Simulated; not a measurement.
What HF and r²SCAN cost for CH10AsSi2

CH10AsSi2 (SMILES C[SiH]([SiH3])[AsH3+]) has 14 atoms, and is taken here with a charge of +1 and with spin multiplicity 1. A run at the r²SCAN-D4/def2-SVP level (132 basis functions) took 1.1 s, on 2 threads of an AMD EPYC 9R45 (Zen 5).

Neighbour distances include: Si–As 2.63 Å, Si–Si 2.39 Å, Si–C 1.90 Å, As–H 1.48 Å. Single points, run with an electronic-structure code. Each one ran with 2 threads of an AMD EPYC 9R45 (Zen 5).

Method     Basis                     Energy (hartree)  Wall time  Notes
r²SCAN-D4  def2-SVP (132 functions)  −2858.13114       1.1 s      no search from other starts
HF         STO-3G (51 functions)     −2823.60163       0.20 s

No ratio is drawn from the two times, since the runs differ in settings.

The r²SCAN-D4/def2-SVP run was launched with:
    dft run input.yaml --threads 2 --pin off --max-ram 4350MiB --events-out events.jsonl --progress --plain --runs-dir runs

Times are wall-clock times, each measured once on a shared host, where other jobs can slow it. The times of the program are those of a development build of December 2026. Unless noted, its times include a search for a lower state from other starts. The results hold for the settings shown, and need not be converged.
